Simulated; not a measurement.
What HF and r²SCAN cost for C5H7GeNO

C5H7GeNO (SMILES O=Cc1c[c]([GeH3])c[nH]1) has 15 atoms, and is taken here as neutral and with spin multiplicity 1. A run at the r²SCAN-D4/def2-SVP level (165 basis functions) took 7.5 s, on 2 threads of an Arm Neoverse N1. Every run below took under ten seconds.

Neighbour distances include: Ge–C 1.93 Å, C–O 1.21 Å, C–N 1.34 to 1.37 Å, C–C 1.38 to 1.44 Å. Single points, computed with an electronic-structure code. Each one ran with 2 threads of an Arm Neoverse N1.

Method     Basis                     Energy (hartree)  HOMO–LUMO gap (eV)  Wall time  Notes
r²SCAN-D4  def2-SVP (165 functions)  −2401.01918       3.81                7.5 s      no search from other starts
HF         STO-3G (60 functions)     −2370.40588       –                   0.95 s

No ratio is drawn from the two times, since the runs differ in settings.

The r²SCAN-D4/def2-SVP run was launched with:
    dft run input.yaml --threads 2 --pin off --max-ram 5220MiB --events-out events.jsonl --progress --plain --runs-dir runs

Each time is the wall time of a single run on a host shared with other jobs, which makes it rough. The times of the program are those of a development build of December 2026. Unless noted, its times include a search for a lower state from other starts. The results hold for the settings shown, and need not be converged.
